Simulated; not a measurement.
# The cost of calculations on GeSiNH5O

GeSiNH5O has 9 atoms, and is taken here with a charge of −1 and with spin multiplicity 2. A run at the PBE0/def2-TZVPD level (219 basis functions) took 6.9 s, on 2 threads of an Arm Neoverse V2. Every run below took under ten seconds.

Neighbour distances include: Ge–O 1.83 Å, Ge–N 1.84 Å, Si–O 1.67 Å, Si–H 1.50 to 1.51 Å. Single point, computed with an electronic-structure code. Settings: def2-TZVPD (219 functions); unrestricted; no search from other starts. PBE0 took 6.9 s on 2 threads of an Arm Neoverse V2. Result: energy −2499.08362 hartree.

Another geometry was used too. Neighbour distances include: Ge–O 1.80 Å, Ge–N 1.81 Å, Si–O 1.63 Å, Si–H 1.49 Å. Single point with forces, run with an electronic-structure code. Settings: def2-TZVP (177 functions); unrestricted. HF took 3.6 s on 4 threads of an Arm Neoverse V2. Result: energy −2496.64554 hartree.

The PBE0/def2-TZVPD run was launched with `dft run input.yaml --threads 2 --pin off --max-ram 4350MiB --events-out events.jsonl --progress --plain --runs-dir runs`.

Each time is the wall time of a single run on a host shared with other jobs, which makes it rough. The program was a development build of December 2026, and later builds may differ in speed. Unless noted, its times include a search for a lower state from other starts. Results belong to these settings; their convergence is not shown here.
